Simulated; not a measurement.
# The cost of calculations on CH2Se2

CH2Se2 (SMILES [Se]=C[SeH]) has 5 atoms, and is taken here as neutral and with spin multiplicity 1. A run at the CCSD(T)/def2-TZVPP level (155 basis functions) took 59 s, on 2 threads of an Arm Neoverse V1. Every run below took under a minute.

Neighbour distances: C–Se 1.76 to 1.86 Å, Se–H 1.47 Å, C–H 1.09 Å. Single points, run with an electronic-structure code. Settings: def2-TZVPP (155 functions). Hardware for each run: 2 threads of an Arm Neoverse V1.

| Method | Energy (hartree) | Correlation energy (hartree) | HOMO–LUMO gap (eV) | Wall time | Notes |
| --- | --- | --- | --- | --- | --- |
| PBE-D4 | −4841.63715 | – | – | 2.2 s |  |
| r²SCAN-D4 | −4842.35543 | – | – | 5.0 s |  |
| B3LYP-D4 | −4842.47951 | – | – | 3.2 s |  |
| PBE0-D4 | −4841.78580 | – | 3.84 | 3.3 s |  |
| ωB97M-V | −4842.10674 | – | – | 11 s |  |
| CCSD(T) | −4839.44490 | −0.75162 | – | 59 s | 19 frozen orbitals |

At the same numerical settings on the same kind of machine, r²SCAN-D4 took about 2.3 times as long as PBE-D4, ωB97M-V about 5.1 times and CCSD(T) about 27 times.

Neighbour distances at the start: C–Se 1.76 to 1.87 Å, Se–H 1.46 Å, C–H 1.08 Å. Geometry optimisations, computed with an electronic-structure code.

| Method | Basis | Energy (hartree) | Dipole (D) | Wall time | Hardware |
| --- | --- | --- | --- | --- | --- |
| r²SCAN-D4 | def2-SVP (88 functions) | −4841.73576 | 2.73 | 9.9 s | 2 threads, Arm Neoverse V2 |
| PBE0-D4 | def2-TZVP (139 functions) | −4841.78492 | 2.65 | 24 s | 2 threads, Arm Neoverse V1 |

No ratio is drawn from the two times, since the runs differ in hardware and settings.

The CCSD(T)/def2-TZVPP run was launched with `dft run in.yaml --threads 2 --pin off --events-out ev --progress --plain --max-ram 4352MiB`.

Times are wall-clock times, each measured once on a shared host, where other jobs can slow it. The times of the program are those of a development build of December 2026. Unless noted, its times include a search for a lower state from other starts. Results belong to these settings; their convergence is not shown here.
